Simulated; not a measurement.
# The cost of calculations on GaSi2H2ClF2

GaSi2H2ClF2 has 8 atoms, and is taken here as neutral and with spin multiplicity 1. A run at the r²SCAN-D4/def2-SVP level (124 basis functions) needed 1.4 s, on 2 threads of an Intel Xeon 6975P-C (Granite Rapids). Every run below took under ten seconds.

Neighbour distances include: Ga–Cl 2.47 Å, Si–Cl 2.39 Å, Si–Si 2.30 Å, Si–F 1.68 to 1.74 Å. Single points, run with an electronic-structure code. Each one ran with 2 threads of an Intel Xeon 6975P-C (Granite Rapids).

| Method | Basis | Energy (hartree) | HOMO–LUMO gap (eV) | Wall time | Notes |
| --- | --- | --- | --- | --- | --- |
| r²SCAN-D4 | def2-SVP (124 functions) | −3164.14275 | 2.55 | 1.4 s | no search from other starts |
| HF | STO-3G (57 functions) | −3123.90303 | – | 1.0 s |  |

No ratio is drawn from the two times, since the runs differ in settings.

The r²SCAN-D4/def2-SVP run was launched with `dft run input.yaml --threads 2 --pin off --max-ram 4350MiB --events-out events.jsonl --progress --plain --runs-dir runs`.

Times are wall-clock times, each measured once on a shared host, where other jobs can slow it. The program was a development build of December 2026, and later builds may differ in speed. Unless noted, its times include a search for a lower state from other starts. Results belong to these settings; their convergence is not shown here.
